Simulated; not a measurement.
What MP2 and CCSD(T) cost for CH2Si2Sn

CH2Si2Sn (SMILES C1=[Si]2[Sn][SiH]12) has 6 atoms, and is taken here as neutral and with spin multiplicity 1. A run at the CCSD(T)/def2-SVP level (86 basis functions) finished in 6.6 s, on 1 thread of an Arm Neoverse V2. Every run below took under ten seconds.

Neighbour distances include: Sn–Si 2.48 to 2.70 Å, Si–Si 2.70 Å, Si–C 1.81 Å, Si–H 1.50 Å. Single points, run with an electronic-structure code. Settings: core potential. Hardware for each run: 1 thread of an Arm Neoverse V2.

Method   Basis                       Energy (hartree)  Correlation energy (hartree)  Wall time  Notes
MP2      def2-TZVPP (193 functions)  −830.89893        −0.69945                      8.4 s      15 frozen orbitals
CCSD(T)  def2-SVP (86 functions)     −830.41542        −0.46810                      6.6 s      15 frozen orbitals

No cost ratio is given, since the runs differ in settings.

The CCSD(T)/def2-SVP run was launched with:
    dft run input.yaml --threads 1 --pin off --max-ram 2610MiB --events-out events.jsonl --progress --plain --runs-dir runs

Each time is the wall time of a single run on a shared host, where other jobs can slow it. The program was a development build of December 2026, and later builds may differ in speed. Unless noted, its times include a search for a lower state from other starts. The results hold for the settings shown, and need not be converged.
